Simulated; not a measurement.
# Cu2AlSb3 at 2 levels of theory: results, times and hardware

The system is a crystal of composition Cu2AlSb3. A run at the r²SCAN level (12 atoms, 6×6×6 k mesh) finished in 89 s, on 1 thread of an Intel Xeon Platinum 8488C (Sapphire Rapids). Every run below took under five minutes.

Cell: 12 atoms, space group P6_3/mcm, edges of 7.413, 7.413 and 5.346 Å, angles of 90°, 90° and 120°, 21.20 Å³ per atom. Single points with forces and stress, run with an electronic-structure code. Settings: a 6×6×6 k mesh; no spin polarisation. Each run used 1 thread of an Intel Xeon Platinum 8488C (Sapphire Rapids).

| Method | Basis | Gap (eV) | Pressure (GPa) | Largest force (eV/Å) | Wall time | Notes |
| --- | --- | --- | --- | --- | --- | --- |
| PBE | PAW, 420 eV | none | 0.0 | 0.001 | 3.7 min | also bands on a path, DOS and populations |
| r²SCAN | PAW, 500 eV | none | −2.0 | 0.005 | 89 s |  |

No ratio is drawn from the two times, since the runs differ in settings.

The r²SCAN run was launched with `dft run input.yaml --threads 1 --pin off --max-ram 2560MiB --backend cpu --events-out ev --progress --plain --runs-dir out`.

Each time is the wall time of a single run on a host shared with other jobs, which makes it rough. The program was a development build of December 2026, and later builds may differ in speed. Results belong to these settings; their convergence is not shown here.
